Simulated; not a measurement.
Ag2F at 3 levels of theory: results, times and hardware

Ag2F has 3 atoms, and is taken here as neutral and with spin multiplicity 2. A run at the PBE0-D4/def2-TZVP level (111 basis functions) needed 2.5 s, on 4 threads of an Intel Xeon Platinum 8259CL (Cascade Lake). Every run below took under ten seconds.

Neighbour distances: Ag–F 2.09 Å. Single points, computed with an electronic-structure code. Settings: def2-TZVP (111 functions); unrestricted; core potential. Hardware for each run: 4 threads of an Intel Xeon Platinum 8259CL (Cascade Lake).

Method     Energy (hartree)  Wall time  Notes
PBE-D4     −393.79714        1.1 s      no search from other starts; started from an earlier run
r²SCAN-D4  −393.91628        2.2 s      no search from other starts; started from an earlier run
PBE0-D4    −393.75180        2.5 s

No ratio to PBE-D4 is drawn for r²SCAN-D4 or PBE0-D4, because of different settings or a start from an earlier run.

The PBE0-D4 run was launched with:
    dft run in.yaml --threads 4 --pin off --events-out ev --progress --plain --max-ram 3916MiB

Times are wall-clock times, each measured once on a shared host, where other jobs can slow it. The times of the program are those of a development build of December 2026. Unless noted, its times include a search for a lower state from other starts. Results belong to these settings; their convergence is not shown here.
